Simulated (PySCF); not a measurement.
# C6H11BClF at 2 levels of theory: results, times and hardware

C6H11BClF (SMILES CB(C)C=CC(Cl)CF) has 20 atoms, and is taken here as neutral and with spin multiplicity 1. An NMR calculation at the PBE0/pcSseg-1 level (215 basis functions) finished in 38 s in PySCF, on 1 thread of an Arm Neoverse V1. Every run below took under a minute.

Neighbour distances include: C–Cl 1.81 Å, C–F 1.37 Å, C–C 1.33 to 1.52 Å, B–C 1.56 to 1.58 Å. NMR calculation, computed with PySCF 2.14.0 (with in-house routines). Settings: pcSseg-1 (215 functions); density fitting. PBE0 took 38 s on 1 thread of an Arm Neoverse V1. Result: mean C shielding 106.3 ppm, mean H shielding 28.71 ppm, HOMO–LUMO gap 6.35 eV.

Another geometry was used too. Neighbour distances include: C–Cl 1.78 Å, C–F 1.37 Å, C–C 1.33 to 1.53 Å, B–C 1.56 to 1.57 Å. Single point, run with PySCF 2.14.0 (with in-house routines). Settings: def2-SVP (185 functions); density fitting; continuum solvent, methanol. B3LYP took 17 s on 1 thread of an Arm Neoverse V1. Result: energy −819.75183 hartree, HOMO–LUMO gap 6.26 eV, dipole 0.73 D.

Each time is the wall time of a single run on a host shared with other jobs, which makes it rough. The results hold for the settings shown, and need not be converged.
